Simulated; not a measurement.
# Ga16N15Cl: results and run times by method

The system is a supercell of composition Ga16N15Cl. A run at the HSE06 level (32 atoms, 1×1×1 shifted k mesh) finished in 32 s, on 8 threads of an Intel Xeon Platinum 8259CL (Cascade Lake), building on an earlier run.

Cell: 32 atoms, edges of 6.437, 6.437 and 10.487 Å, angles of 90°, 90° and 120°, 11.76 Å³ per atom. Single points with forces, computed with an electronic-structure code. Settings: a 1×1×1 shifted k mesh; no spin polarisation. Hardware for each run: 8 threads of an Intel Xeon Platinum 8259CL (Cascade Lake).

| Method | Basis | Gap (eV) | Largest force (eV/Å) | Wall time | Notes |
| --- | --- | --- | --- | --- | --- |
| PBE | PAW (an earlier set), 550 eV | 1.74 | 0.015 | 3.8 s |  |
| r²SCAN | PAW (an earlier set), 500 eV | 2.06 | 0.254 | 4.9 s |  |
| HSE06 | PAW (an earlier set), 420 eV | 2.81 | 0.177 | 32 s | started from an earlier run; also populations and analysis of states |

No ratio to PBE is drawn for r²SCAN or HSE06, since the runs differ in settings. At one k point in this cell, the results of HSE06 may be off.

The HSE06 run was launched with `dft run input.yaml --threads 8 --pin off --max-ram 18841MiB --backend cpu --events-out ev --progress --plain --runs-dir out`.

Times are wall-clock times, each measured once on a host shared with other jobs, which makes it rough. The times of the program are those of a development build of December 2026. Gaps lie between the cell's highest filled and lowest empty level on the k mesh. The 1×1×1 mesh is coarse, and a denser one would cost more. The results hold for the settings shown, and need not be converged.
